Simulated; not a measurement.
# What PBE and HSE06 cost for Si11AsN16

The system is a supercell of composition Si11AsN16. A run at the HSE06 level (28 atoms, 1×1×1 shifted k mesh) finished in 22 s, on 8 threads of an Intel Xeon Platinum 8488C (Sapphire Rapids), building on an earlier run.

Cell: 28 atoms, edges of 7.663, 7.663 and 5.852 Å, angles of 90°, 90° and 120°, 10.63 Å³ per atom. Single points with forces, computed with an electronic-structure code. Settings: a 1×1×1 shifted k mesh; spin-polarised; total moment held. Hardware for each run: 8 threads of an Intel Xeon Platinum 8488C (Sapphire Rapids).

| Method | Basis | Gap (eV) | Largest force (eV/Å) | Net moment (μB) | Wall time | Notes |
| --- | --- | --- | --- | --- | --- | --- |
| LDA | PAW (an earlier set), 420 eV | 0.41 | 0.152 | 1.00 | 2.4 s |  |
| PBE | PAW (an earlier set), 550 eV | 0.56 | 0.020 | 1.00 | 3.1 s |  |
| r²SCAN | PAW (an earlier set), 500 eV | 1.06 | 0.212 | 1.00 | 5.4 s |  |
| HSE06 | PAW (an earlier set), 420 eV | 1.83 | 0.353 | 1.00 | 22 s | started from an earlier run; also populations, field gradients and analysis of states |

No ratio to PBE is drawn for r²SCAN or HSE06, since the runs differ in settings. From LDA to HSE06 the gap goes from 0.41 to 1.83 eV.

The HSE06 run was launched with `dft run input.yaml --threads 8 --pin off --max-ram 19783MiB --backend cpu --events-out ev --progress --plain --runs-dir out`.

Each time is the wall time of a single run on a shared host, where other jobs can slow it. The times of the program are those of a development build of December 2026. With spin, its times can include a search for a lower state. Gaps lie between the cell's highest filled and lowest empty level on the k mesh. The 1×1×1 mesh is coarse, and a denser one would cost more. The results hold for the settings shown, and need not be converged.
